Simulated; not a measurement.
Timings for CH2KLiSSe: HF and r²SCAN

CH2KLiSSe has 7 atoms, and is taken here as neutral and with spin multiplicity 1. A run at the r²SCAN-D4/def2-SVP level (107 basis functions) finished in 3.3 s, on 2 threads of an Arm Neoverse V1. Every run below took under ten seconds.

Neighbour distances include: K–Se 3.06 Å, Se–S 2.20 Å, C–Se 1.90 Å, Li–Se 2.72 Å. Single points, run with an electronic-structure code. Each run used 2 threads of an Arm Neoverse V1.

Method     Basis                     Energy (hartree)  Wall time  Notes
r²SCAN-D4  def2-SVP (107 functions)  −3445.93865       3.3 s      no search from other starts
HF         STO-3G (52 functions)     −3405.80257       0.34 s

No ratio is drawn from the two times, since the runs differ in settings.

The r²SCAN-D4/def2-SVP run was launched with:
    dft run input.yaml --threads 2 --pin off --max-ram 4350MiB --events-out events.jsonl --progress --plain --runs-dir runs

Times are wall-clock times, each measured once on a host shared with other jobs, which makes it rough. The program was a development build of December 2026, and later builds may differ in speed. Unless noted, its times include a search for a lower state from other starts. The results hold for the settings shown, and need not be converged.
